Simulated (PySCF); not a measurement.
# C10H10Ge: results and run times by method

C10H10Ge (SMILES C1=[CH][GeH]([c]2ccccc2)[CH]=C1) has 21 atoms, and is taken here as neutral and with spin multiplicity 1. An NMR calculation at the PBE0/pcSseg-1 level (261 basis functions) finished in 41 s in PySCF, on 2 threads of an AMD EPYC 9R14 (Zen 4).

Neighbour distances: Ge–C 1.94 to 1.95 Å, C–C 1.35 to 1.48 Å, Ge–H 1.54 Å, C–H 1.09 to 1.10 Å. NMR calculations, computed with PySCF 2.14.0 (with in-house routines). Settings: pcSseg-1 (261 functions); density fitting. Hardware for each run: 2 threads of an AMD EPYC 9R14 (Zen 4).

| Method | Mean C shielding (ppm) | Mean H shielding (ppm) | HOMO–LUMO gap (eV) | Wall time | Notes |
| --- | --- | --- | --- | --- | --- |
| PBE0 | 43.5 | 24.26 | 5.26 | 41 s | also field gradients |
| WP04 | 32.1 | 24.94 | 4.32 | 32 s |  |

No cost ratio is given, since the runs differ in settings.

Times are wall-clock times, each measured once on a host shared with other jobs, which makes it rough. The results hold for the settings shown, and need not be converged.
